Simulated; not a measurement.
C2H4AlBeF: results and run times by method

C2H4AlBeF (SMILES [BeH][C](=C)[AlH][F]) has 9 atoms, and is taken here as neutral and with spin multiplicity 1. A run at the r²SCAN-D4/def2-SVP level (89 basis functions) took 3.3 s, on 1 thread of an Arm Neoverse V1. Every run below took under ten seconds.

Neighbour distances include: Al–F 1.65 Å, Al–C 1.99 Å, C–C 1.34 Å, Be–C 1.68 Å. Single points, computed with an electronic-structure code. Each run used 1 thread of an Arm Neoverse V1.

Method     Basis                    Energy (hartree)  Wall time  Notes
r²SCAN-D4  def2-SVP (89 functions)  −435.29197        3.3 s      no search from other starts
HF         STO-3G (33 functions)    −428.60702        0.18 s

No cost ratio is given, since the runs differ in settings.

The r²SCAN-D4/def2-SVP run was launched with:
    dft run input.yaml --threads 1 --pin off --max-ram 2610MiB --events-out events.jsonl --progress --plain --runs-dir runs

Each time is the wall time of a single run on a host shared with other jobs, which makes it rough. The program was a development build of December 2026, and later builds may differ in speed. Unless noted, its times include a search for a lower state from other starts. The results hold for the settings shown, and need not be converged.
